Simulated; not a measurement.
# Timings for C4H6S2Si: r²SCAN, CCSD(T) and more

C4H6S2Si (SMILES [SiH3]c1csc(S)c1) has 13 atoms, and is taken here as neutral and with spin multiplicity 1. A run at the CCSD(T)/def2-SVP level (140 basis functions) finished in 27 s, on 2 threads of an Intel Xeon Platinum 8259CL (Cascade Lake). Every run below took under a minute.

Neighbour distances include: C–S 1.71 to 1.76 Å, Si–C 1.87 Å, C–C 1.37 to 1.43 Å, S–H 1.35 Å. Single points, computed with an electronic-structure code. Each one ran with 2 threads of an Intel Xeon Platinum 8259CL (Cascade Lake).
- MP2 (def2-TZVPP, 334 functions; 19 frozen orbitals): 20 s; energy −1240.13824 hartree, correlation energy −1.11136 hartree
- CCSD(T) (def2-SVP, 140 functions; 19 frozen orbitals): 27 s; energy −1239.46292 hartree, correlation energy −0.98881 hartree

No cost ratio is given, since the runs differ in settings.

Another geometry was used too. Neighbour distances include: C–S 1.72 to 1.76 Å, Si–C 1.88 Å, C–C 1.36 to 1.42 Å, S–H 1.33 Å. Single point, computed with an electronic-structure code. Settings: def2-SVP (140 functions); no search from other starts. r²SCAN-D4 took 3.3 s on 2 threads of an Intel Xeon Platinum 8259CL (Cascade Lake). Result: energy −1241.26773 hartree, HOMO–LUMO gap 3.94 eV.

The CCSD(T)/def2-SVP run was launched with `dft run input.yaml --threads 2 --pin off --max-ram 5220MiB --events-out events.jsonl --progress --plain --runs-dir runs`.

Each time is the wall time of a single run on a host shared with other jobs, which makes it rough. The times of the program are those of a development build of December 2026. Unless noted, its times include a search for a lower state from other starts. Results belong to these settings; their convergence is not shown here.
